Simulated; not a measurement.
# Timings for ZrTl2PbSe4: r²SCAN, HSE06 and more

The system is a crystal of composition ZrTl2PbSe4. A run at the HSE06 level (16 atoms, 2×2×4 k mesh) finished in 10 min, on 6 threads of an Intel Xeon Platinum 8259CL (Cascade Lake).

Cell: 16 atoms, space group C2/c, edges of 9.082, 9.082 and 7.113 Å, angles of 106.6°, 106.6° and 56.3°, 28.85 Å³ per atom. Single points with forces, stress, DOS, Bader charges, populations and fields on a grid, computed with an electronic-structure code. Settings: no spin polarisation. Hardware for each run: 6 threads of an Intel Xeon Platinum 8259CL (Cascade Lake).
- r²SCAN (plane waves to 500 eV with PAW (an earlier set); 4×4×4 mesh; also bands on a path): 2.4 min; gap 0.98 eV, pressure −0.1 GPa, largest force 0.032 eV/Å
- HSE06 (plane waves to 420 eV with PAW (an earlier set); 2×2×4 mesh; also bands on a path): 10 min; gap 1.17 eV, pressure −0.2 GPa, largest force 0.101 eV/Å
- PBE0 (plane waves to 420 eV with PAW (an earlier set); 2×2×4 mesh): 4.8 min; gap 1.77 eV, pressure −0.2 GPa, largest force 0.107 eV/Å

No ratio to r²SCAN is drawn for HSE06 or PBE0, since the runs differ in settings.

Starting cell: 16 atoms, space group C2/c, edges of 9.011, 9.011 and 7.016 Å, angles of 106.7°, 106.7° and 56.1°, 27.93 Å³ per atom. Relaxation of cell and atoms, computed with an electronic-structure code. Settings: plane waves to 500 eV with PAW (an earlier set); a 2×2×2 k mesh; no spin polarisation. r²SCAN took 74 s on 6 threads of an Intel Xeon Platinum 8259CL (Cascade Lake). Result: relaxed volume 28.85 Å³/atom, gap 0.98 eV.

The HSE06 run was launched with `dft run input.yaml --threads 6 --pin off --max-ram 14336MiB --backend cpu --events-out ev --progress --plain --runs-dir out`.

Times are wall-clock times, each measured once on a shared host, where other jobs can slow it. The program was a development build of December 2026, and later builds may differ in speed. Gaps are read on the k mesh, which can miss the band edges. The results hold for the settings shown, and need not be converged.
